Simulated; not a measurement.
# Cd15HS16 at 3 levels of theory: results, times and hardware

The system is a supercell of composition Cd15HS16. A run at the HSE06 level (32 atoms, 1×1×1 shifted k mesh) took 6.2 min, on 8 threads of an Arm Neoverse V2, building on an earlier run. Every run below took under ten minutes.

Cell: 32 atoms, edges of 8.328, 8.328 and 13.535 Å, angles of 90°, 90° and 120°, 25.40 Å³ per atom. Single points with forces, run with an electronic-structure code. Settings: a 1×1×1 shifted k mesh; spin-polarised; total moment held. Each run used 8 threads of an Arm Neoverse V2.

| Method | Basis | Gap (eV) | Largest force (eV/Å) | Net moment (μB) | Wall time | Notes |
| --- | --- | --- | --- | --- | --- | --- |
| PBE | PAW (an earlier set), 550 eV | 0.13 | 0.016 | 1.00 | 24 s |  |
| r²SCAN | PAW (an earlier set), 500 eV | 0.16 | 0.249 | 1.00 | 38 s |  |
| HSE06 | PAW (an earlier set), 420 eV | – | 0.311 | – | 6.2 min | started from an earlier run; also populations, field gradients and analysis of states |

No ratio to PBE is drawn for r²SCAN or HSE06, since the runs differ in settings. At one k point in this cell, the results of HSE06 may be off.

The HSE06 run was launched with `dft run input.yaml --threads 8 --pin off --max-ram 19783MiB --backend cpu --events-out ev --progress --plain --runs-dir out`.

Times are wall-clock times, each measured once on a host shared with other jobs, which makes it rough. The times of the program are those of a development build of December 2026. With spin, its times can include a search for a lower state. Gaps lie between the cell's highest filled and lowest empty level on the k mesh. The 1×1×1 mesh is coarse, and a denser one would cost more. The results hold for the settings shown, and need not be converged.
